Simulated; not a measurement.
# What r²SCAN and HSE06 cost for Al15GeN16H

The system is a supercell of composition Al15GeN16H. A run at the HSE06 level (33 atoms, 1×1×1 shifted k mesh) took 8.3 s, on one NVIDIA H100 GPU and 4 threads of an AMD EPYC 7R13 (Zen 3). Every run below took under ten seconds.

Cell: 33 atoms, edges of 6.228, 6.228 and 9.967 Å, angles of 90°, 90° and 120°, 10.14 Å³ per atom. Single points with forces, populations and analysis of states, run with an electronic-structure code. Settings: a 1×1×1 shifted k mesh; no spin polarisation; symmetry off.

| Method | Basis | Gap (eV) | Largest force (eV/Å) | Wall time | Hardware |
| --- | --- | --- | --- | --- | --- |
| r²SCAN | PAW, 500 eV | 4.55 | 0.198 | 8.1 s | 4 threads, AMD EPYC 7R13 (Zen 3) |
| HSE06 | PAW, 420 eV | 5.43 | 0.142 | 8.3 s | 1 × NVIDIA H100 + 4 threads, AMD EPYC 7R13 (Zen 3) |

No ratio is drawn from the two times, since the runs differ in hardware and settings. At one k point in this cell, the results of HSE06 may be off.

The HSE06 run was launched with `dft run in.yaml --threads 4 --pin off --max-ram 42750MiB --runs-dir r --events-out ev --progress --plain --backend cuda --devices 0, --max-vram 37GiB`.

Times are wall-clock times, each measured once on a shared host, where other jobs can slow it. Other jobs may have used the GPU too. The times of the program are those of a development build of December 2026. Gaps lie between the cell's highest filled and lowest empty level on the k mesh. The 1×1×1 mesh is coarse, and a denser one would cost more. Results belong to these settings; their convergence is not shown here.
